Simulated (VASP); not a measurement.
# What PBE and r²SCAN cost for TaN3

The system is a crystal of composition TaN3. A run at the r²SCAN level (4 atoms, 9×9×9 k mesh) took 84 s in VASP, with 1 MPI rank on an AMD EPYC (Zen 5).

Cell: 4 atoms, space group Pm-3m, edges of 3.717 Å, angles of 90°, 12.84 Å³ per atom. Single point, computed with VASP 6.6.1. Settings: plane waves to 660 eV with PAW (N, Ta_pv); a 9×9×9 k mesh; no spin polarisation. r²SCAN took 84 s with 1 MPI rank on an AMD EPYC (Zen 5). Result: no gap, pressure 64.3 GPa.

The time of r²SCAN includes a first step with PBE, which took 19 s.

Another cell: 4 atoms, space group Pm-3m, edges of 3.391 Å, angles of 90°, 9.75 Å³ per atom. Single point with fields on a grid, run with VASP 6.6.1. Settings: plane waves to 600 eV with PAW (N, Ta_pv); a 10×10×10 k mesh; no spin polarisation. PBE took 26 s with 1 MPI rank on an Intel Xeon. Result: no gap, pressure −26.6 GPa.

Each step of the r²SCAN run was launched with `mpirun -np 1 vasp_std > vasp.out`.

Times are wall-clock times, each measured once on a shared host, where other jobs can slow it. The results hold for the settings shown, and need not be converged.
